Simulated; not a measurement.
# Timings for Ru3O5: PBE, CCSD(T) and more

Ru3O5 has 8 atoms, and is taken here as neutral and with spin multiplicity 1. A run at the CCSD(T)/def2-SVP level (163 basis functions) took 5.5 min, on 4 threads of an Intel Xeon Platinum 8488C (Sapphire Rapids), building on an earlier run.

Neighbour distances: Ru–Ru 2.40 to 2.81 Å, Ru–O 1.63 to 1.93 Å, O–O 1.33 Å. Single points, computed with an electronic-structure code. Settings: no search from other starts; core potential; started from an earlier run. Each one ran with 4 threads of an Intel Xeon Platinum 8488C (Sapphire Rapids).

| Method | Basis | Energy (hartree) | Correlation energy (hartree) | HOMO–LUMO gap (eV) | Dipole (D) | Wall time | Notes |
| --- | --- | --- | --- | --- | --- | --- | --- |
| PBE-D4 | def2-TZVP (275 functions) | −660.74915 | – | 0.28 | 1.09 | 4.7 s | also forces |
| r²SCAN-D4 | def2-TZVP (275 functions) | −660.92250 | – | 0.55 | – | 7.0 s |  |
| HSE06-D4 | def2-TZVP (275 functions) | −660.44209 | – | 1.57 | – | 6.0 s |  |
| PBE0-D4 | def2-TZVP (275 functions) | −660.45687 | – | 2.35 | – | 13 s |  |
| ωB97X-V | def2-TZVP (275 functions) | −660.57354 | – | 6.88 | – | 43 s |  |
| B2PLYP | def2-TZVP (275 functions) | −660.34915 | – | – | – | 11 s | 5 frozen orbitals |
| MP2 | def2-TZVP (275 functions) | −659.36006 | −2.97801 | – | – | 60 s | 5 frozen orbitals |
| CCSD(T) | def2-SVP (163 functions) | −658.23667 | −2.42365 | – | – | 5.5 min | 5 frozen orbitals |

No ratio to PBE-D4/def2-TZVP is drawn for the higher levels, since the runs differ in settings. The T1 diagnostic reaches 0.071, so coupled cluster is less dependable here than usual.

The CCSD(T)/def2-SVP run was launched with `dft run in.yaml --threads 4 --pin off --events-out ev --progress --plain --max-ram 4787MiB`.

Each time is the wall time of a single run on a host shared with other jobs, which makes it rough. The times of the program are those of a development build of December 2026. Results belong to these settings; their convergence is not shown here.
